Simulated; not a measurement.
What PBEsol and PBE0 cost for CH5GaO3

CH5GaO3 (SMILES C[O][Ga]([OH])[OH]) has 10 atoms, and is taken here as neutral and with spin multiplicity 3, which need not be its ground state. A run at the PBE0/def2-TZVPD level (256 basis functions) took 97 s, on 2 threads of an Intel Xeon Platinum 8259CL (Cascade Lake). Every run below took under five minutes.

Neighbour distances: Ga–O 1.76 to 1.78 Å, C–O 1.41 Å, O–H 0.96 Å, C–H 1.09 to 1.10 Å. Single points with forces, computed with an electronic-structure code. Settings: unrestricted. Hardware for each run: 4 threads of an Arm Neoverse V1.

Method    Basis                      Energy (hartree)  Dipole (D)  Wall time  Notes
PBEsol    def2-SVPD (167 functions)  −2188.16831       2.48        20 s
PBE-QIDH  6-31G* (98 functions)      −2190.21260       –           18 s       13 frozen orbitals

No cost ratio is given, since the runs differ in settings.

Another geometry was used too. Neighbour distances: Ga–O 1.77 Å, C–O 1.40 Å, O–H 0.96 Å, C–H 1.10 to 1.11 Å. Single point, computed with an electronic-structure code. Settings: def2-TZVPD (256 functions); unrestricted. PBE0 took 97 s on 2 threads of an Intel Xeon Platinum 8259CL (Cascade Lake). Result: energy −2191.09406 hartree.

The PBE0/def2-TZVPD run was launched with:
    dft run input.yaml --threads 2 --pin off --max-ram 5220MiB --events-out events.jsonl --progress --plain --runs-dir runs

Each time is the wall time of a single run on a shared host, where other jobs can slow it. The times of the program are those of a development build of December 2026. Unless noted, its times include a search for a lower state from other starts. Results belong to these settings; their convergence is not shown here.
